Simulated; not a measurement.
# C3H8Cl3NTi at 11 levels of theory: results, times and hardware

C3H8Cl3NTi (SMILES CC(C)[NH][Ti]([Cl])([Cl])[Cl]) has 16 atoms, and is taken here as neutral and with spin multiplicity 1. A run at the CCSD(T)/def2-TZVPP level (426 basis functions) took 39 s, on one NVIDIA H100 GPU and 5 threads of an AMD EPYC 7R13 (Zen 3).

Neighbour distances include: Ti–Cl 2.19 to 2.20 Å, Ti–N 1.83 Å, C–N 1.46 Å, C–C 1.52 Å. Single points, run with an electronic-structure code. Each one ran with one NVIDIA H100 GPU and 5 threads of an AMD EPYC 7R13 (Zen 3).

| Method | Basis | Energy (hartree) | Correlation energy (hartree) | HOMO–LUMO gap (eV) | Dipole (D) | Wall time | Notes |
| --- | --- | --- | --- | --- | --- | --- | --- |
| BLYP-D4 | def2-TZVPP (426 functions) | −2404.30390 | – | 2.66 | – | 12 s |  |
| revPBE-D4 | def2-TZVPP (426 functions) | −2403.97244 | – | 2.68 | – | 13 s |  |
| B97M-V | def2-TZVPP (426 functions) | −2403.75854 | – | 3.09 | – | 16 s |  |
| r²SCAN-D4 | def2-TZVPP (426 functions) | −2404.11895 | – | 2.99 | 3.93 | 17 s | also forces |
| HSE06-D4 | def2-TZVPP (426 functions) | −2403.42567 | – | 4.12 | – | 14 s |  |
| LC-ωPBE | def2-TZVPP (426 functions) | −2403.63734 | – | 9.75 | – | 20 s |  |
| PBE0-D4 | def2-TZVPP (426 functions) | −2403.46798 | – | 4.90 | – | 12 s |  |
| B2PLYP | def2-TZVPP (426 functions) | −2403.61737 | – | – | – | 12 s | 24 frozen orbitals |
| MP2 | aug-pcseg-2 (599 functions) | −2401.71290 | −1.76243 | – | – | 14 s | 24 frozen orbitals; also forces |
| RPA@PBE | def2-TZVPP (426 functions) | −2402.63208 | −2.82330 | – | – | 11 s | 24 frozen orbitals |
| CCSD(T) | def2-TZVPP (426 functions) | −2401.86415 | −1.91247 | – | – | 39 s | 24 frozen orbitals |

No ratio to BLYP-D4/def2-TZVPP is drawn for the higher levels, because of different settings or a GPU on a shared host. A busy host probably lengthened several of these runs.

The CCSD(T)/def2-TZVPP run was launched with `dft run in.yaml --threads 5 --pin off --events-out ev --progress --plain --max-ram 66560MiB --backend cuda --devices 0, --max-vram 37GiB`.

Each time is the wall time of a single run on a shared host, where other jobs can slow it. Other jobs may have used the GPU too. The program was a development build of December 2026, and later builds may differ in speed. Unless noted, its times include a search for a lower state from other starts. Results belong to these settings; their convergence is not shown here.
